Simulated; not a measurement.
# The cost of calculations on Be6O6

Be6O6 has 12 atoms, and is taken here as neutral and with spin multiplicity 3, which need not be its ground state. A run at the PBE0-D4/def2-TZVP level (300 basis functions) took 3.1 min, on 4 threads of an Arm Neoverse V2. Every run below took under five minutes.

Neighbour distances: Be–O 1.58 to 1.70 Å, Be–Be 2.11 Å. Single points, computed with an electronic-structure code. Settings: def2-TZVP (300 functions); unrestricted; no search from other starts. Each one ran with 4 threads of an Arm Neoverse V2.
- PBE-D4 (started from an earlier run): 25 s; energy −539.98164 hartree
- r²SCAN-D4 (started from an earlier run): 58 s; energy −540.35315 hartree
- PBE0-D4: 3.1 min; energy −539.96613 hartree

No ratio to PBE-D4 is drawn for r²SCAN-D4 or PBE0-D4, because of different settings or a start from an earlier run.

The PBE0-D4 run was launched with `dft run in.yaml --threads 4 --pin off --events-out ev --progress --plain --max-ram 4787MiB`.

Each time is the wall time of a single run on a shared host, where other jobs can slow it. The program was a development build of December 2026, and later builds may differ in speed. Results belong to these settings; their convergence is not shown here.
